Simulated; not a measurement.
# CH5FGaSi: results and run times by method

CH5FGaSi has 9 atoms, and is taken here as neutral and with spin multiplicity 2. A run at the r²SCAN-D4/def2-SVP level (103 basis functions) needed 1.9 s, on 2 threads of an Intel Xeon 6975P-C (Granite Rapids). Every run below took under ten seconds.

Neighbour distances include: Ga–Si 2.74 Å, Ga–F 1.85 Å, Si–C 1.80 Å, Si–H 1.50 Å. No bond of normal length joins CH3FGaSi, H and H, which come within 0.82 Å. Single points, run with an electronic-structure code. Settings: unrestricted. Each one ran with 2 threads of an Intel Xeon 6975P-C (Granite Rapids).

| Method | Basis | Energy (hartree) | Wall time | Notes |
| --- | --- | --- | --- | --- |
| r²SCAN-D4 | def2-SVP (103 functions) | −2354.65688 | 1.9 s | no search from other starts |
| HF | STO-3G (42 functions) | −2324.75570 | 4.5 s |  |

No cost ratio is given, since the runs differ in settings. ⟨S²⟩ of the unrestricted determinant reaches 1.67, against 0.75 for a pure spin state.

The r²SCAN-D4/def2-SVP run was launched with `dft run input.yaml --threads 2 --pin off --max-ram 4350MiB --events-out events.jsonl --progress --plain --runs-dir runs`.

Times are wall-clock times, each measured once on a shared host, where other jobs can slow it. The times of the program are those of a development build of December 2026. Unless noted, its times include a search for a lower state from other starts. Results belong to these settings; their convergence is not shown here.
